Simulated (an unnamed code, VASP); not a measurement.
# What PBE and r²SCAN cost for NaCd3

The system is a crystal of composition NaCd3. A run at the r²SCAN level (4 atoms, 10×10×10 k mesh) took 3.8 min in VASP, with 1 MPI rank on an Intel Xeon Platinum 8488C (Sapphire Rapids).

Starting cell: 4 atoms, space group Fm-3m, edges of 5.005 Å, angles of 60°, 22.17 Å³ per atom. Relaxations of cell and atoms, computed with VASP 6.6.1. Settings: plane waves to 500 eV with PAW (Cd, Na_pv); a 6×6×6 k mesh; no spin polarisation. Hardware for each run: 1 MPI rank on an Intel Xeon Platinum 8488C (Sapphire Rapids).
- LDA: 64 s; relaxed volume 20.35 Å³/atom, no gap
- PBEsol: 68 s; relaxed volume 21.64 Å³/atom, no gap

No ratio is drawn from the two times, because of possibly different numbers of steps.

The starting cell is the same as at the start above. Relaxation of cell and atoms, computed with the unnamed code. Settings: plane waves to 420 eV with PAW; a 12×12×12 k mesh; no spin polarisation; PBE. Result: relaxed volume 23.46 Å³/atom, no gap.

Another cell: 4 atoms, space group Fm-3m, edges of 4.995 Å, angles of 60°, 22.04 Å³ per atom. Single point, computed with VASP 6.6.1. Settings: plane waves to 520 eV with PAW (Cd, Na_pv); a 10×10×10 k mesh; no spin polarisation. r²SCAN took 3.8 min with 1 MPI rank on an Intel Xeon Platinum 8488C (Sapphire Rapids). Result: no gap, pressure 0.2 GPa.

The time of r²SCAN includes a first step with PBE, which took 46 s.

Each step of the r²SCAN run was launched with `mpirun -np 1 vasp_std > vasp.out`.

Times are wall-clock times, each measured once on a host shared with other jobs, which makes it rough. The unnamed code was a development build of December 2026. The results hold for the settings shown, and need not be converged.
